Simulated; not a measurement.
# MgI4: results and run times by method

The system is a slab of composition MgI4. A run at the r²SCAN level (5 atoms, 9×9×1 k mesh) finished in 31 s, on 1 thread of an Intel Xeon 6975P-C (Granite Rapids).

Cell: 5 atoms, edges of 4.131, 4.131 and 25.712 Å, angles of 90°, 90° and 120°. Single points with forces, stress and fields on a grid, computed with an electronic-structure code. Settings: a 9×9×1 k mesh; no spin polarisation. Each one ran with 1 thread of an Intel Xeon 6975P-C (Granite Rapids).
- LDA (plane waves to 420 eV with PAW): 14 s; no gap, largest force 0.092 eV/Å
- PBEsol (plane waves to 420 eV with PAW): 14 s; no gap, largest force 0.025 eV/Å
- r²SCAN (plane waves to 500 eV with PAW): 31 s; no gap, largest force 0.071 eV/Å

No ratio to LDA is drawn for r²SCAN, since the runs differ in settings.

The r²SCAN run was launched with `dft run input.yaml --threads 1 --pin off --max-ram 3072MiB --backend cpu --events-out ev --progress --plain --runs-dir out`.

Each time is the wall time of a single run on a host shared with other jobs, which makes it rough. The program was a development build of December 2026, and later builds may differ in speed. Results belong to these settings; their convergence is not shown here.
